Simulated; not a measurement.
# The cost of calculations on Yb2SeO2

The system is a crystal of composition Yb2SeO2. A run at the B3LYP level (5 atoms, 6×6×4 k mesh) finished in 7.2 min, on 8 threads of an Arm Neoverse N1, building on an earlier run. Every run below took under ten minutes.

Cell: 5 atoms, space group P-3m1, edges of 3.761, 3.761 and 6.696 Å, angles of 90°, 90° and 120°, 16.41 Å³ per atom. Single points with forces, stress and populations, computed with an electronic-structure code. Settings: plane waves to 420 eV with PAW; a 6×6×4 k mesh; spin-polarised; started from an earlier run. Each run used 8 threads of an Arm Neoverse N1.

| Method | Gap (eV) | Pressure (GPa) | Largest force (eV/Å) | Wall time | Notes |
| --- | --- | --- | --- | --- | --- |
| PBE+U | 0.06 | 2.3 | 0.007 | 10 s | U = 6 eV on Yb; also fields on a grid |
| B3LYP | 1.80 | 4.4 | 0.043 | 7.2 min | also DOS |
| PBE0 | 2.89 | 0.4 | 0.139 | 8.2 min | also DOS and fields on a grid |

No ratio to PBE+U is drawn for B3LYP or PBE0, since the runs differ in settings. From PBE+U to B3LYP the gap goes from 0.06 to 1.80 eV.

The B3LYP run was launched with `dft run input.yaml --threads 8 --pin off --max-ram 12288MiB --backend cpu --events-out ev --progress --plain --runs-dir out`.

Each time is the wall time of a single run on a shared host, where other jobs can slow it. The program was a development build of December 2026, and later builds may differ in speed. With spin, its times can include a search for a lower state. Gaps are read on the k mesh, which can miss the band edges. Results belong to these settings; their convergence is not shown here.
